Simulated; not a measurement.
# The cost of calculations on C2H7CuOS

C2H7CuOS has 12 atoms, and is taken here with a charge of +1 and with spin multiplicity 2. A run at the PBE0-D4/def2-TZVP level (217 basis functions) finished in 28 s, on 4 threads of an Arm Neoverse V1. Every run below took under a minute.

Neighbour distances include: Cu–S 2.15 Å, Cu–O 1.78 Å, C–S 1.83 Å, O–H 0.98 Å. Single points, computed with an electronic-structure code. Settings: def2-TZVP (217 functions); unrestricted; no search from other starts. Each run used 4 threads of an Arm Neoverse V1.
- BLYP-D4 (started from an earlier run): 7.0 s; energy −2194.24312 hartree
- PBE-D4 (started from an earlier run): 7.5 s; energy −2193.59022 hartree
- PBE0-D4: 28 s; energy −2193.62109 hartree

No ratio to PBE-D4 is drawn for PBE0-D4, since the runs differ in settings.

The PBE0-D4 run was launched with `dft run in.yaml --threads 4 --pin off --events-out ev --progress --plain --max-ram 4787MiB`.

Times are wall-clock times, each measured once on a shared host, where other jobs can slow it. The program was a development build of December 2026, and later builds may differ in speed. The results hold for the settings shown, and need not be converged.
